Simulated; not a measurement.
# What MP2 and CCSD(T) cost for AlSiNH5ClF

AlSiNH5ClF has 10 atoms, and is taken here with a charge of +1 and with spin multiplicity 1. A run at the CCSD(T)/def2-SVP level (107 basis functions) finished in 6.0 s, on 2 threads of an Intel Xeon 6975P-C (Granite Rapids). Every run below took under ten seconds.

Neighbour distances include: Al–Cl 2.07 Å, Al–Si 2.84 Å, Si–F 1.71 Å, Al–F 1.98 Å. Single points, computed with an electronic-structure code. Hardware for each run: 2 threads of an Intel Xeon 6975P-C (Granite Rapids).

| Method | Basis | Energy (hartree) | Correlation energy (hartree) | Wall time | Notes |
| --- | --- | --- | --- | --- | --- |
| MP2 | def2-TZVPP (258 functions) | −1148.06469 | −0.84144 | 4.5 s | 17 frozen orbitals |
| CCSD(T) | def2-SVP (107 functions) | −1147.38736 | −0.70614 | 6.0 s | 17 frozen orbitals |

No cost ratio is given, since the runs differ in settings.

The CCSD(T)/def2-SVP run was launched with `dft run input.yaml --threads 2 --pin off --max-ram 4350MiB --events-out events.jsonl --progress --plain --runs-dir runs`.

Each time is the wall time of a single run on a shared host, where other jobs can slow it. The times of the program are those of a development build of December 2026. Unless noted, its times include a search for a lower state from other starts. The results hold for the settings shown, and need not be converged.
